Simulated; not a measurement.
# How long does CCSD(T) take for C3H8ClGaO?

C3H8ClGaO (SMILES C[O][Ga]([CH3])[CH2]Cl) has 14 atoms, and is taken here as neutral and with spin multiplicity 1. A run at the CCSD(T)/def2-SVP level (146 basis functions) needed 77 s, on 2 threads of an Arm Neoverse V1.

Neighbour distances include: Ga–O 1.80 Å, Ga–C 1.97 to 1.98 Å, C–Cl 1.83 Å, C–O 1.40 Å. Single points, computed with an electronic-structure code. Hardware for each run: 2 threads of an Arm Neoverse V1.
- MP2 (def2-TZVPP, 326 functions; 18 frozen orbitals): 18 s; energy −2577.16428 hartree, correlation energy −1.18392 hartree
- CCSD(T) (def2-SVP, 146 functions; 18 frozen orbitals): 77 s; energy −2576.39094 hartree, correlation energy −1.04180 hartree

No ratio is drawn from the two times, since the runs differ in settings.

The CCSD(T)/def2-SVP run was launched with `dft run input.yaml --threads 2 --pin off --max-ram 5220MiB --events-out events.jsonl --progress --plain --runs-dir runs`.

Each time is the wall time of a single run on a host shared with other jobs, which makes it rough. The times of the program are those of a development build of December 2026. Unless noted, its times include a search for a lower state from other starts. The results hold for the settings shown, and need not be converged.
